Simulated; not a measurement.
# Timings for LiF2: CAM-B3LYP and CCSD(T)

LiF2 has 3 atoms, and is taken here with a charge of −1 and with spin multiplicity 1. A run at the CCSD(T)/def2-TZVPD level finished in 24 s, on 1 thread of an Arm Neoverse V2.

Neighbour distances: Li–F 1.50 Å. No bond of normal length joins F and LiF, which come within 3.50 Å. Single point with forces, run with an electronic-structure code. Settings: def2-TZVPD. CCSD(T) took 24 s on 1 thread of an Arm Neoverse V2. Result: energy −207.06367 hartree, correlation energy −0.61035 hartree.

Another geometry was used too. Neighbour distances: Li–F 1.50 Å. No bond of normal length joins LiF and F, which come within 3.71 Å. Single point with forces, computed with an electronic-structure code. Settings: def2-TZVPD. CAM-B3LYP-D4 took 2.7 s on 1 thread of an Arm Neoverse N1. Result: energy −207.32572 hartree.

The CCSD(T) run was launched with `dft run input.yaml --threads 1 --pin off --max-ram 2560MiB --backend cpu --events-out ev --progress --plain --runs-dir out`.

Times are wall-clock times, each measured once on a host shared with other jobs, which makes it rough. The times of the program are those of a development build of December 2026. Unless noted, its times include a search for a lower state from other starts. The results hold for the settings shown, and need not be converged.
